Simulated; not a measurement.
# Timings for InSiPH5O: HF and r²SCAN

InSiPH5O has 9 atoms, and is taken here with a charge of +1 and with spin multiplicity 1. A run at the r²SCAN-D4/def2-SVP level (101 basis functions) finished in 2.6 s, on 2 threads of an Intel Xeon Platinum 8259CL (Cascade Lake).

Neighbour distances include: In–P 3.08 Å, In–O 2.59 Å, Si–P 2.26 Å, Si–O 1.68 Å. Single points, run with an electronic-structure code. Each one ran with 2 threads of an Intel Xeon Platinum 8259CL (Cascade Lake).

| Method | Basis | Energy (hartree) | HOMO–LUMO gap (eV) | Wall time | Notes |
| --- | --- | --- | --- | --- | --- |
| r²SCAN-D4 | def2-SVP (101 functions) | −898.77725 | 4.39 | 2.6 s | no search from other starts; core potential |
| HF | STO-3G (55 functions) | −6382.07531 | – | 0.93 s |  |

No cost ratio is given, since the runs differ in settings.

The r²SCAN-D4/def2-SVP run was launched with `dft run input.yaml --threads 2 --pin off --max-ram 4350MiB --events-out events.jsonl --progress --plain --runs-dir runs`.

Times are wall-clock times, each measured once on a host shared with other jobs, which makes it rough. The program was a development build of December 2026, and later builds may differ in speed. Unless noted, its times include a search for a lower state from other starts. Results belong to these settings; their convergence is not shown here.
